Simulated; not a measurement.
AlSi2N: results and run times by method

The system is a crystal of composition AlSi2N. A run at the r²SCAN level (8 atoms, 12×12×4 k mesh) finished in 88 s, on 1 thread of an Intel Xeon at 2.5 GHz (Skylake/Cascade Lake).

Cell: 8 atoms, space group P3m1, edges of 3.498, 3.498 and 11.578 Å, angles of 90°, 90° and 120°, 15.33 Å³ per atom. Single points with forces and stress, run with an electronic-structure code. Settings: no spin polarisation. Hardware for each run: 1 thread of an Intel Xeon at 2.5 GHz (Skylake/Cascade Lake).

Method  Basis        k mesh   Gap (eV)  Pressure (GPa)  Largest force (eV/Å)  Wall time
PBE     PAW, 420 eV  6×6×2    none      0.1             0.053                 7.0 s
r²SCAN  PAW, 500 eV  12×12×4  none      −2.3            0.207                 88 s

No ratio is drawn from the two times, since the runs differ in settings.

The r²SCAN run was launched with:
    dft run input.yaml --threads 1 --pin off --max-ram 2560MiB --backend cpu --events-out ev --progress --plain --runs-dir out

Each time is the wall time of a single run on a host shared with other jobs, which makes it rough. The program was a development build of December 2026, and later builds may differ in speed. The results hold for the settings shown, and need not be converged.
